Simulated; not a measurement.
# In2Se3: results and run times by method

In2Se3 has 5 atoms, and is taken here as neutral and with spin multiplicity 1. A run at the CCSD(T)/def2-SVP level (148 basis functions) took 59 s, on 4 threads of an Arm Neoverse V1, building on an earlier run.

Neighbour distances: In–In 3.45 Å, In–Se 2.42 to 2.94 Å, Se–Se 2.49 Å. Single points, run with an electronic-structure code. Settings: no search from other starts; core potential; started from an earlier run. Each one ran with 4 threads of an Arm Neoverse V1.

| Method | Basis | Energy (hartree) | Correlation energy (hartree) | HOMO–LUMO gap (eV) | Dipole (D) | Wall time | Notes |
| --- | --- | --- | --- | --- | --- | --- | --- |
| PBE-D4 | def2-TZVP (244 functions) | −7584.05851 | – | 1.48 | 1.05 | 6.5 s | also forces |
| r²SCAN-D4 | def2-TZVP (244 functions) | −7585.22286 | – | 1.78 | – | 11 s |  |
| PBE0-D4 | def2-TZVP (244 functions) | −7584.27029 | – | 3.23 | – | 12 s |  |
| ωB97X-V | def2-TZVP (244 functions) | −7584.38153 | – | 7.24 | – | 24 s |  |
| PBE-QIDH | def2-TZVP (244 functions) | −7582.89160 | – | – | – | 17 s | 35 frozen orbitals |
| CCSD(T) | def2-SVP (148 functions) | −7578.09593 | −0.88696 | – | – | 59 s | 35 frozen orbitals |

No ratio to PBE-D4/def2-TZVP is drawn for the higher levels, since the runs differ in settings.

The CCSD(T)/def2-SVP run was launched with `dft run in.yaml --threads 4 --pin off --events-out ev --progress --plain --max-ram 4787MiB`.

Times are wall-clock times, each measured once on a host shared with other jobs, which makes it rough. The times of the program are those of a development build of December 2026. Results belong to these settings; their convergence is not shown here.
